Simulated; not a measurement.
What PBE and HSE06 cost for CaYAlO4

The system is a crystal of composition CaYAlO4. A run at the HSE06 level (7 atoms, 6×6×6 k mesh) took 81 s, on one NVIDIA H100 GPU and 2 threads of an AMD EPYC 7R13 (Zen 3). Every run below took under five minutes.

Cell: 7 atoms, space group I4mm, edges of 6.437 Å, angles of 147.2°, 147.2° and 47.1°, 11.16 Å³ per atom. Single points with forces and stress, run with an electronic-structure code. Settings: no spin polarisation.

Method  Basis        k mesh    Gap (eV)  Pressure (GPa)  Largest force (eV/Å)  Wall time  Hardware                                            Notes
PBE     PAW, 420 eV  10×10×10  3.58      4.3             0.151                 16 s       2 threads, AMD EPYC 7R13 (Zen 3)                    also bands on a path and fields on a grid
r²SCAN  PAW, 500 eV  8×8×8     4.09      0.0             0.003                 15 s       2 threads, Arm Neoverse V2
HSE06   PAW, 420 eV  6×6×6     5.14      −0.7            0.076                 81 s       1 × NVIDIA H100 + 2 threads, AMD EPYC 7R13 (Zen 3)  also bands on a path
PBE0    PAW, 420 eV  6×6×6     5.89      −0.7            0.074                 83 s       1 × NVIDIA H100 + 2 threads, AMD EPYC 7R13 (Zen 3)  also bands on a path

No ratio to PBE is drawn for r²SCAN, HSE06 or PBE0, since the runs differ in hardware and settings.

Starting cell: 7 atoms, space group I4mm, edges of 6.474 Å, angles of 147°, 147° and 47.3°, 11.45 Å³ per atom. Relaxations of cell and atoms, computed with an electronic-structure code. Settings: an 8×8×8 k mesh; no spin polarisation. Hardware for each run: 2 threads of an AMD EPYC 7R13 (Zen 3).

Method  Basis        Relaxed volume (Å³/atom)  Gap (eV)  Wall time
PBEsol  PAW, 420 eV  11.07                     3.54      45 s
r²SCAN  PAW, 500 eV  11.16                     4.09      83 s

No cost ratio is given, since the runs differ in settings.

The r²SCAN (relaxation) run was launched with:
    dft run input.yaml --threads 2 --pin off --max-ram 29491MiB --backend cpu --events-out ev --progress --plain --runs-dir out

Each time is the wall time of a single run on a shared host, where other jobs can slow it. Other jobs may have used the GPU too. The program was a development build of December 2026, and later builds may differ in speed. Gaps are read on the k mesh, which can miss the band edges. Results belong to these settings; their convergence is not shown here.
